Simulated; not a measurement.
How long does CCSD(T) take for BSiH3F?

BSiH3F (SMILES [BH3-][Si]F) has 6 atoms, and is taken here with a charge of −1 and with spin multiplicity 3, which need not be its ground state. A run at the CCSD(T)/def2-SVPD level (91 basis functions) needed 14 s, on 1 thread of an Arm Neoverse V2. Every run below took under a minute.

Neighbour distances: Si–F 1.73 Å, B–Si 2.15 Å, B–H 1.22 to 1.23 Å. Single points, run with an electronic-structure code. Settings: unrestricted. Hardware for each run: 1 thread of an Arm Neoverse V2.

Method   Basis                        Energy (hartree)  Correlation energy (hartree)  Wall time  Notes
MP2      def2-TZVPPD (176 functions)  −415.34491        −0.48243                      3.9 s      7 frozen orbitals
CCSD(T)  def2-SVPD (91 functions)     −415.05113        −0.43811                      14 s       7 frozen orbitals

No cost ratio is given, since the runs differ in settings.

Another geometry was used too. Neighbour distances: Si–F 1.73 Å, B–Si 1.95 Å, B–H 1.22 to 1.33 Å. Single point, run with an electronic-structure code. Settings: def2-TZVPD (147 functions); unrestricted. PBE0 took 6.3 s on 1 thread of an Arm Neoverse V2. Result: energy −415.76689 hartree.

Another geometry was used too. Neighbour distances: Si–F 1.79 Å, B–Si 1.97 Å, B–H 1.22 Å. Single point, run with an electronic-structure code. Settings: def2-SVPD (91 functions); unrestricted; no search from other starts. r²SCAN-D4 took 2.9 s on 1 thread of an Arm Neoverse V2. Result: energy −415.72722 hartree.

The CCSD(T)/def2-SVPD run was launched with:
    dft run input.yaml --threads 1 --pin off --max-ram 2610MiB --events-out events.jsonl --progress --plain --runs-dir runs

Each time is the wall time of a single run on a shared host, where other jobs can slow it. The program was a development build of December 2026, and later builds may differ in speed. Unless noted, its times include a search for a lower state from other starts. The results hold for the settings shown, and need not be converged.
